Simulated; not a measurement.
Timings for W2Si: PBE, CCSD(T) and more

W2Si has 3 atoms, and is taken here with a charge of +1 and with spin multiplicity 2. A run at the CCSD(T)/def2-TZVPP level (154 basis functions) needed 38 s, on 4 threads of an Intel Xeon 6975P-C (Granite Rapids), building on an earlier run.

Neighbour distances: W–W 2.08 Å, W–Si 2.39 Å. Single points, run with an electronic-structure code. Settings: unrestricted; core potential. Each one ran with 4 threads of an Intel Xeon 6975P-C (Granite Rapids).

Method     Basis                       Energy (hartree)  Correlation energy (hartree)  Wall time  Notes
PBE-D4     def2-TZVP (117 functions)   −423.25922        –                             2.3 s      no search from other starts; started from an earlier run
r²SCAN-D4  def2-TZVP (117 functions)   −423.33305        –                             7.0 s      no search from other starts; started from an earlier run
PBE0-D4    def2-TZVP (117 functions)   −423.14359        –                             28 s
CCSD(T)    def2-TZVPP (154 functions)  −422.32517        −0.98711                      38 s       5 frozen orbitals; no search from other starts; started from an earlier run

No ratio to PBE-D4/def2-TZVP is drawn for r²SCAN-D4/def2-TZVP, PBE0-D4/def2-TZVP or CCSD(T)/def2-TZVPP, because of different settings or a start from an earlier run. ⟨S²⟩ of the unrestricted determinant reaches 3.36, against 0.75 for a pure spin state. The T1 diagnostic reaches 0.096, so coupled cluster is less dependable here than usual.

The CCSD(T)/def2-TZVPP run was launched with:
    dft run in.yaml --threads 4 --pin off --events-out ev --progress --plain --max-ram 3916MiB

Times are wall-clock times, each measured once on a shared host, where other jobs can slow it. The times of the program are those of a development build of December 2026. Unless noted, its times include a search for a lower state from other starts. The results hold for the settings shown, and need not be converged.
